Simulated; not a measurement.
# The cost of calculations on GaBSiHO

GaBSiHO has 5 atoms, and is taken here with a charge of +1 and with spin multiplicity 3, which need not be its ground state. A run at the r²SCAN-D4/def2-SVP level (83 basis functions) finished in 9.3 s, on 1 thread of an AMD EPYC (Zen 3). Every run below took under a minute.

Neighbour distances: Ga–Si 2.65 Å, Si–O 1.71 Å, B–O 1.23 Å, B–H 1.14 Å. Single points, computed with an electronic-structure code. Settings: unrestricted. Hardware for each run: 1 thread of an AMD EPYC (Zen 3).

| Method | Basis | Energy (hartree) | Wall time | Notes |
| --- | --- | --- | --- | --- |
| r²SCAN-D4 | def2-SVP (83 functions) | −2314.22879 | 9.3 s | no search from other starts |
| HF | STO-3G (38 functions) | −2285.19576 | 51 s |  |

No ratio is drawn from the two times, since the runs differ in settings. ⟨S²⟩ of the unrestricted determinant reaches 2.99, against 2.00 for a pure spin state.

The r²SCAN-D4/def2-SVP run was launched with `dft run input.yaml --threads 1 --pin off --max-ram 2610MiB --events-out events.jsonl --progress --plain --runs-dir runs`.

Times are wall-clock times, each measured once on a shared host, where other jobs can slow it. The program was a development build of December 2026, and later builds may differ in speed. Unless noted, its times include a search for a lower state from other starts. The results hold for the settings shown, and need not be converged.
